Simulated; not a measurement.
# How long does PBE0 take for C6H9ClGe?

C6H9ClGe has 17 atoms, and is taken here with a charge of +1 and with spin multiplicity 2. A run at the PBE0-D4/def2-TZVP level (325 basis functions) took 2.0 min, on 4 threads of an Intel Xeon at 2.5 GHz. Every run below took under five minutes.

Neighbour distances: Ge–Cl 2.20 Å, Ge–C 1.95 Å, C–C 1.34 Å, C–H 1.10 Å. Single points, computed with an electronic-structure code. Settings: def2-TZVP (325 functions); unrestricted; no search from other starts. Each one ran with 4 threads of an Intel Xeon at 2.5 GHz.
- PBE-D4 (started from an earlier run): 55 s; energy −2770.18854 hartree
- PBE0-D4: 2.0 min; energy −2770.29235 hartree
- r²SCAN0-D4 (started from an earlier run): 2.1 min; energy −2770.75487 hartree

No ratio to PBE-D4 is drawn for PBE0-D4 or r²SCAN0-D4, because of different settings or a start from an earlier run.

The PBE0-D4 run was launched with `dft run in.yaml --threads 4 --pin off --events-out ev --progress --plain --max-ram 4787MiB`.

Times are wall-clock times, each measured once on a shared host, where other jobs can slow it. The times of the program are those of a development build of December 2026. The results hold for the settings shown, and need not be converged.
